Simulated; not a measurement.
# The cost of calculations on C2H7AgSi

C2H7AgSi has 11 atoms, and is taken here as neutral and with spin multiplicity 1. A run at the r²SCAN-D4/def2-SVP level (112 basis functions) finished in 2.4 s, on 2 threads of an AMD EPYC 7R43 (Zen 3). Every run below took under ten seconds.

Neighbour distances include: Ag–Si 2.67 Å, Ag–C 2.25 Å, Si–C 1.79 Å, C–C 1.51 Å. Single points, computed with an electronic-structure code. Hardware for each run: 2 threads of an AMD EPYC 7R43 (Zen 3).

| Method | Basis | Energy (hartree) | Wall time | Notes |
| --- | --- | --- | --- | --- |
| r²SCAN-D4 | def2-SVP (112 functions) | −516.63960 | 2.4 s | no search from other starts; core potential |
| HF | STO-3G (53 functions) | −5510.96319 | 0.79 s |  |

No ratio is drawn from the two times, since the runs differ in settings.

The r²SCAN-D4/def2-SVP run was launched with `dft run input.yaml --threads 2 --pin off --max-ram 4350MiB --events-out events.jsonl --progress --plain --runs-dir runs`.

Each time is the wall time of a single run on a host shared with other jobs, which makes it rough. The times of the program are those of a development build of December 2026. Unless noted, its times include a search for a lower state from other starts. The results hold for the settings shown, and need not be converged.
